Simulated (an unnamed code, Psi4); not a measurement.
# What BLYP and CCSD(T) cost for CH2IN

CH2IN (SMILES N=CI) has 5 atoms, and is taken here as neutral and with spin multiplicity 1. A run at the CCSD(T)/def2-TZVPP level (140 basis functions) needed 22 s in the unnamed code, on 2 threads of an Arm Neoverse V2.

Neighbour distances: C–I 2.10 Å, C–N 1.25 Å, N–H 1.02 Å, C–H 1.09 Å. Single points, run with the unnamed code. Settings: core potential. Each run used 2 threads of an Arm Neoverse V2.

| Method | Basis | Energy (hartree) | Correlation energy (hartree) | HOMO–LUMO gap (eV) | Dipole (D) | Wall time | Notes |
| --- | --- | --- | --- | --- | --- | --- | --- |
| BLYP-D4 | def2-TZVPP (140 functions) | −391.70730 | – | 4.47 | – | 1.1 s |  |
| revPBE-D4 | def2-TZVPP (140 functions) | −391.80942 | – | 4.54 | – | 1.1 s |  |
| B97M-V | def2-TZVPP (140 functions) | −391.75408 | – | 5.11 | – | 4.6 s |  |
| r²SCAN-D4 | def2-TZVPP (140 functions) | −391.84158 | – | 4.97 | 2.33 | 2.3 s | also forces |
| HSE06-D4 | def2-TZVPP (140 functions) | −391.67655 | – | 5.92 | – | 1.6 s |  |
| LC-ωPBE | def2-TZVPP (140 functions) | −391.74601 | – | 11.64 | – | 1.2 s |  |
| PBE0-D4 | def2-TZVPP (140 functions) | −391.68308 | – | 6.70 | – | 1.4 s |  |
| B2PLYP | def2-TZVPP (140 functions) | −391.53587 | – | – | – | 2.7 s | 6 frozen orbitals |
| MP2 | def2-QZVPP (256 functions) | −391.20903 | −1.05490 | – | – | 6.0 s | 6 frozen orbitals |
| RPA@PBE | def2-TZVPP (140 functions) | −391.30620 | −1.19130 | – | – | 2.7 s | 6 frozen orbitals |
| CCSD(T) | def2-TZVPP (140 functions) | −391.01808 | −0.86964 | – | – | 22 s | 6 frozen orbitals |

At the same numerical settings on the same kind of machine, B2PLYP/def2-TZVPP took about 2.6 times as long as BLYP-D4/def2-TZVPP, RPA@PBE/def2-TZVPP about 2.6 times and CCSD(T)/def2-TZVPP about 21 times. No ratio to BLYP-D4/def2-TZVPP is drawn for r²SCAN-D4/def2-TZVPP or MP2/def2-QZVPP, since the runs differ in settings.

Neighbour distances: C–I 2.10 Å, C–N 1.25 Å, N–H 1.02 Å, C–H 1.09 Å. Single points, computed with Psi4 1.11. Settings: core potential.

| Method | Basis | Energy (hartree) | Correlation energy (hartree) | HOMO–LUMO gap (eV) | Dipole (D) | Notes |
| --- | --- | --- | --- | --- | --- | --- |
| revPBE-D3(BJ)+ATM | def2-TZVPD (151 functions) | −391.80804 | – | 4.49 | 2.17 | density fitting |
| PBE0 | def2-SVPD (91 functions) | −391.57001 | – | 6.60 | 2.30 |  |
| MP2 | def2-TZVP (124 functions) | −391.00094 | −0.85392 | – | – | 6 frozen orbitals; density fitting; density fitting for correlation |
| CCSD(T) | def2-SVPD (91 functions) | −390.51191 | −0.47798 | – | – | 6 frozen orbitals |

No ratio to revPBE-D3(BJ)+ATM/def2-TZVPD is drawn for PBE0/def2-SVPD, MP2/def2-TZVP or CCSD(T)/def2-SVPD, since the runs differ in hardware and settings.

The CCSD(T)/def2-TZVPP run was launched with `dft run in.yaml --threads 2 --pin off --events-out ev --progress --plain --max-ram 4352MiB`.

Each time is the wall time of a single run on a host shared with other jobs, which makes it rough. The unnamed code was a development build of December 2026, and later builds may differ in speed. Unless noted, its times include a search for a lower state from other starts. Results belong to these settings; their convergence is not shown here.
